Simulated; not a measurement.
# AlSnH2ClF at 2 levels of theory: results, times and hardware

AlSnH2ClF (SMILES [F][AlH2-][Sn][Cl]) has 6 atoms, and is taken here with a charge of −1 and with spin multiplicity 3, which need not be its ground state. A run at the r²SCAN-D4/def2-SVPD level (122 basis functions) took 3.9 s, on 2 threads of an Intel Xeon Platinum 8375C (Ice Lake). Every run below took under ten seconds.

Neighbour distances: Sn–Cl 2.47 Å, Al–Sn 2.75 Å, Al–F 1.68 Å, Al–H 1.59 Å. Single points, run with an electronic-structure code. Settings: unrestricted. Each run used 2 threads of an Intel Xeon Platinum 8375C (Ice Lake).

| Method | Basis | Energy (hartree) | Wall time | Notes |
| --- | --- | --- | --- | --- |
| r²SCAN-D4 | def2-SVPD (122 functions) | −1017.84793 | 3.9 s | no search from other starts; core potential |
| HF | STO-3G (52 functions) | −6756.07571 | 1.1 s |  |

No ratio is drawn from the two times, since the runs differ in settings.

The r²SCAN-D4/def2-SVPD run was launched with `dft run input.yaml --threads 2 --pin off --max-ram 4350MiB --events-out events.jsonl --progress --plain --runs-dir runs`.

Times are wall-clock times, each measured once on a host shared with other jobs, which makes it rough. The times of the program are those of a development build of December 2026. Unless noted, its times include a search for a lower state from other starts. Results belong to these settings; their convergence is not shown here.
